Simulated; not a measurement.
# AlSiH2O: results and run times by method

AlSiH2O has 5 atoms, and is taken here as neutral and with spin multiplicity 2. A run at the CCSD(T)/def2-TZVPP level (143 basis functions) needed 35 s, on 2 threads of an Arm Neoverse V2.

Neighbour distances: Al–Si 2.45 Å, Si–O 1.53 Å, Si–H 1.50 Å, Al–H 1.60 Å. Single points, run with an electronic-structure code. Settings: def2-TZVPP (143 functions); unrestricted. Each run used 2 threads of an Arm Neoverse V2.

| Method | Energy (hartree) | Correlation energy (hartree) | Wall time | Notes |
| --- | --- | --- | --- | --- |
| PBE-D4 | −607.98807 | – | 2.5 s |  |
| r²SCAN-D4 | −608.25454 | – | 6.5 s |  |
| B3LYP-D4 | −608.39527 | – | 3.0 s |  |
| PBE0-D4 | −608.02674 | – | 3.1 s |  |
| ωB97M-V | −608.27668 | – | 11 s |  |
| CCSD(T) | −607.32618 | −0.44754 | 35 s | 11 frozen orbitals |

No ratio to PBE-D4 is drawn for the higher levels, because of different settings or searches for a lower state.

The CCSD(T) run was launched with `dft run in.yaml --threads 2 --pin off --events-out ev --progress --plain --max-ram 4352MiB`.

Times are wall-clock times, each measured once on a shared host, where other jobs can slow it. The times of the program are those of a development build of December 2026. Unless noted, its times include a search for a lower state from other starts. The results hold for the settings shown, and need not be converged.
